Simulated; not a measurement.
# Timings for C4H4F4O: r²SCAN, CCSD(T) and more

C4H4F4O (SMILES FC1CC(C(F)(F)F)O1) has 13 atoms, and is taken here as neutral and with spin multiplicity 1. A run at the CCSD(T)/def2-SVP level (146 basis functions) needed 2.7 min, on 2 threads of an Intel Xeon at 2.5 GHz (Skylake/Cascade Lake). Every run below took under five minutes.

Neighbour distances: C–F 1.34 to 1.36 Å, C–O 1.41 to 1.43 Å, C–C 1.51 to 1.53 Å, C–H 1.10 Å. Single points, computed with an electronic-structure code. Each run used 2 threads of an Intel Xeon at 2.5 GHz (Skylake/Cascade Lake).

| Method | Basis | Energy (hartree) | Correlation energy (hartree) | Wall time | Notes |
| --- | --- | --- | --- | --- | --- |
| MP2 | def2-TZVPP (335 functions) | −628.53411 | −1.86687 | 39 s | 9 frozen orbitals |
| CCSD(T) | def2-SVP (146 functions) | −627.42532 | −1.52164 | 2.7 min | 9 frozen orbitals |

No ratio is drawn from the two times, since the runs differ in settings.

Another geometry was used too. Neighbour distances: C–F 1.33 to 1.36 Å, C–O 1.41 to 1.42 Å, C–C 1.53 Å, C–H 1.08 to 1.10 Å. Single point, run with an electronic-structure code. Settings: def2-SVP (146 functions); no search from other starts. r²SCAN-D4 took 5.4 s on 2 threads of an Intel Xeon at 2.5 GHz (Skylake/Cascade Lake). Result: energy −628.64006 hartree, HOMO–LUMO gap 8.25 eV.

The CCSD(T)/def2-SVP run was launched with `dft run input.yaml --threads 2 --pin off --max-ram 5220MiB --events-out events.jsonl --progress --plain --runs-dir runs`.

Times are wall-clock times, each measured once on a host shared with other jobs, which makes it rough. The program was a development build of December 2026, and later builds may differ in speed. Unless noted, its times include a search for a lower state from other starts. The results hold for the settings shown, and need not be converged.
